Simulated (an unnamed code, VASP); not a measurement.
# What PBE cost for Ba2NH

The system is a crystal of composition Ba2NH.

Cell: 4 atoms, space group R-3m, edges of 7.284 Å, angles of 31.9°, 24.02 Å³ per atom. Single points, run with the unnamed code. Settings: no spin polarisation.

| Method | Basis | k mesh | Gap (eV) | Pressure (GPa) | Largest force (eV/Å) | Wall time | Hardware | Notes |
| --- | --- | --- | --- | --- | --- | --- | --- | --- |
| PBE | PAW, 420 eV | 8×8×8 | 1.10 | 0.4 | 0.054 | 2.2 s | 2 threads, Intel Xeon Platinum 8559C (Emerald Rapids) | also forces, stress and bands on a path |
| r²SCAN | PAW, 500 eV | 6×6×6 | 1.35 | 0.0 | 0.000 | 2.8 s | 2 threads, Intel Xeon Platinum 8559C (Emerald Rapids) | also forces and stress |
| HSE06 | PAW, 420 eV | 4×4×4 | 1.98 | −0.4 | 0.142 | 45 s | 4 threads, Arm Neoverse V2 | also forces, stress and bands on a path |
| HSE06 | PAW, 420 eV | 4×4×4 | 1.98 | −0.4 | 0.142 | 31 s | 1 × NVIDIA H100 + 2 threads, AMD EPYC 7R13 (Zen 3) | also forces, stress and bands on a path |
| HSE06 | PAW, 420 eV | 6×6×6 | 2.00 | −0.4 | 0.145 | 2.3 min | 4 threads, Arm Neoverse V2 | also forces, stress and bands on a path |
| G₀W₀@HSE06 | PAW, 420 eV | 4×4×4 | 2.16 | – | – | 6.4 min | 2 threads, Intel Xeon Platinum 8488C (Sapphire Rapids) | 361 empty bands; screening to 140 eV; contour deformation |
| G₀W₀@LDA | PAW, 420 eV | 4×4×4 | 1.75 | – | – | 2.9 min | 2 threads, Intel Xeon Platinum 8488C (Sapphire Rapids) | 361 empty bands; screening to 140 eV; contour deformation |
| G₀W₀@PBE | PAW, 420 eV | 4×4×4 | 1.81 | – | – | 12 min | 2 threads, Intel Xeon Platinum 8488C (Sapphire Rapids) | 663 empty bands; screening to 210 eV; contour deformation |

No ratio to PBE is drawn for the higher levels, since the runs differ in hardware or settings. The 2.16 eV of G₀W₀@HSE06 is a quasiparticle gap; its starting point has 1.98 eV.

Another cell: 4 atoms, space group R-3m, edges of 7.216 Å, angles of 32.4°, 23.97 Å³ per atom. Single points, computed with VASP 6.6.1. Settings: no spin polarisation.

| Method | Basis | k mesh | Gap (eV) | Lowest direct exciton (eV) | Largest force (eV/Å) | Hardware | Notes |
| --- | --- | --- | --- | --- | --- | --- | --- |
| PBE | PAW (Ba_sv_GW, H_GW, N_GW), 500 eV | 4×4×4 | 1.07 | – | 0.059 | 1 MPI rank, AMD EPYC 7R43 (Zen 3) | also forces and stress |
| evGW@PBE | PAW (Ba_sv_GW, H_GW, N_GW), 450 eV | 3×3×3 | 2.63 | – | – | 1 MPI rank, Intel Xeon Platinum 8488C (Sapphire Rapids) | 335 bands; screening to 100 eV; 4 iterations; PRECFOCK = Fast |
| evGW₀@LDA | PAW (Ba_sv_GW, H_GW, N_GW), 500 eV | 4×4×4 | 1.83 | – | – | 1 MPI rank, Intel Xeon 6975P-C (Granite Rapids) | 180 bands; screening to 120 eV; 4 iterations; PRECFOCK = Fast |
| G₀W₀+BSE@PBE | PAW (Ba_sv_GW, H_GW, N_GW), 500 eV | 4×4×4 | 1.62 | 1.40 | – | 1 MPI rank, AMD EPYC 7R43 (Zen 3) | 140 bands; screening to 100 eV; BSE over 3 filled and 6 empty bands; PRECFOCK = Fast in GW |

The 2.63 eV of evGW@PBE is a quasiparticle gap; its starting point has 1.62 eV. The exciton of G₀W₀+BSE@PBE is to be compared with that run's direct quasiparticle gap of 1.91 eV.

The starting cell is the same as just above. Relaxations of cell and atoms, computed with the unnamed code. Settings: a 12×12×12 k mesh; no spin polarisation.

| Method | Basis | Relaxed volume (Å³/atom) | Gap (eV) | Wall time | Hardware |
| --- | --- | --- | --- | --- | --- |
| PBE | PAW, 420 eV | 24.22 | 1.11 | 3.9 min | 1 thread, Arm Neoverse N1 |
| r²SCAN | PAW, 500 eV | 23.99 | 1.35 | 3.7 min | 1 thread, virtual AMD Turin (Zen 5) |

No ratio is drawn from the two times, since the runs differ in hardware and settings.

Each step of the G₀W₀+BSE@PBE run was launched with `mpirun -np 1 vasp_std > vasp.out`.

Each time is the wall time of a single run on a host shared with other jobs, which makes it rough. Other jobs may have used the GPU too. The times of the unnamed code are those of a development build of December 2026. Gaps are read on the k mesh, which can miss the band edges. The results hold for the settings shown, and need not be converged.
